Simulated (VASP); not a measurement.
# The cost of calculations on Sr2Ir4B4

The system is a slab of composition Sr2Ir4B4. A run at the r²SCAN level (10 atoms, 2×3×1 shifted k mesh) took 4.9 min in VASP, with 1 MPI rank on an Intel Xeon Platinum 8488C (Sapphire Rapids). Every run below took under ten minutes.

Cell: 10 atoms, edges of 6.116, 5.629 and 13.882 Å, angles of 90°, 90° and 105.2°. Single point with forces, stress and fields on a grid, run with VASP 6.6.1. Settings: plane waves to 520 eV with PAW (B, Ir, Sr_sv); a 3×3×1 k mesh; no spin polarisation. PBE took 1.9 min with 1 MPI rank on an Intel Xeon 6975P-C (Granite Rapids). Result: gap 0.05 eV, largest force 4.815 eV/Å.

The forces show that the atoms are well away from equilibrium.

Another structure of this composition: 10 atoms, edges of 9.471, 5.631 and 10.340 Å, angles of 90°, 90° and 94.4°. Single point with forces and stress, computed with VASP 6.6.1. Settings: plane waves to 460 eV with PAW (B, Ir, Sr_sv); a 2×3×1 shifted k mesh; no spin polarisation. r²SCAN took 4.9 min with 1 MPI rank on an Intel Xeon Platinum 8488C (Sapphire Rapids). Result: gap 0.18 eV, largest force 6.177 eV/Å.

The forces show that the atoms are well away from equilibrium. The time of r²SCAN includes a first step with PBE, which took 95 s.

Each step of the r²SCAN run was launched with `mpirun -np 1 vasp_std > vasp.out`.

Each time is the wall time of a single run on a shared host, where other jobs can slow it. Gaps lie between the cell's highest filled and lowest empty level on the k mesh. The results hold for the settings shown, and need not be converged.
